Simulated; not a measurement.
# Timings for Si3NH3: HF and r²SCAN

Si3NH3 (SMILES [SiH]#[Si]N=[SiH2]) has 7 atoms, and is taken here as neutral and with spin multiplicity 1. A run at the r²SCAN-D4/def2-SVP level (83 basis functions) needed 0.93 s, on 2 threads of an Intel Xeon Platinum 8488C (Sapphire Rapids). Every run below took under ten seconds.

Neighbour distances: Si–Si 2.27 Å, Si–N 1.61 to 1.72 Å, Si–H 1.46 to 1.53 Å. Single points, run with an electronic-structure code. Each run used 2 threads of an Intel Xeon Platinum 8488C (Sapphire Rapids).

| Method | Basis | Energy (hartree) | HOMO–LUMO gap (eV) | Wall time | Notes |
| --- | --- | --- | --- | --- | --- |
| r²SCAN-D4 | def2-SVP (83 functions) | −924.48817 | 0.77 | 0.93 s | no search from other starts |
| HF | STO-3G (35 functions) | −912.10562 | – | 0.18 s |  |

No cost ratio is given, since the runs differ in settings.

The r²SCAN-D4/def2-SVP run was launched with `dft run input.yaml --threads 2 --pin off --max-ram 4350MiB --events-out events.jsonl --progress --plain --runs-dir runs`.

Times are wall-clock times, each measured once on a host shared with other jobs, which makes it rough. The times of the program are those of a development build of December 2026. Unless noted, its times include a search for a lower state from other starts. Results belong to these settings; their convergence is not shown here.
